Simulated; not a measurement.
# How long does r²SCAN take for InSi2H4OF?

InSi2H4OF has 9 atoms, and is taken here as neutral and with spin multiplicity 1. A run at the r²SCAN-D4/def2-SVP level (110 basis functions) finished in 2.5 s, on 2 threads of an Arm Neoverse V2. Every run below took under ten seconds.

Neighbour distances include: In–F 2.28 Å, In–O 2.48 Å, Si–Si 2.30 Å, Si–O 1.54 Å. Single points, computed with an electronic-structure code. Each run used 2 threads of an Arm Neoverse V2.

| Method | Basis | Energy (hartree) | HOMO–LUMO gap (eV) | Wall time | Notes |
| --- | --- | --- | --- | --- | --- |
| r²SCAN-D4 | def2-SVP (110 functions) | −946.29177 | 4.28 | 2.5 s | no search from other starts; core potential |
| HF | STO-3G (59 functions) | −6428.21691 | – | 0.62 s |  |

No ratio is drawn from the two times, since the runs differ in settings.

The r²SCAN-D4/def2-SVP run was launched with `dft run input.yaml --threads 2 --pin off --max-ram 4350MiB --events-out events.jsonl --progress --plain --runs-dir runs`.

Each time is the wall time of a single run on a shared host, where other jobs can slow it. The times of the program are those of a development build of December 2026. Unless noted, its times include a search for a lower state from other starts. Results belong to these settings; their convergence is not shown here.
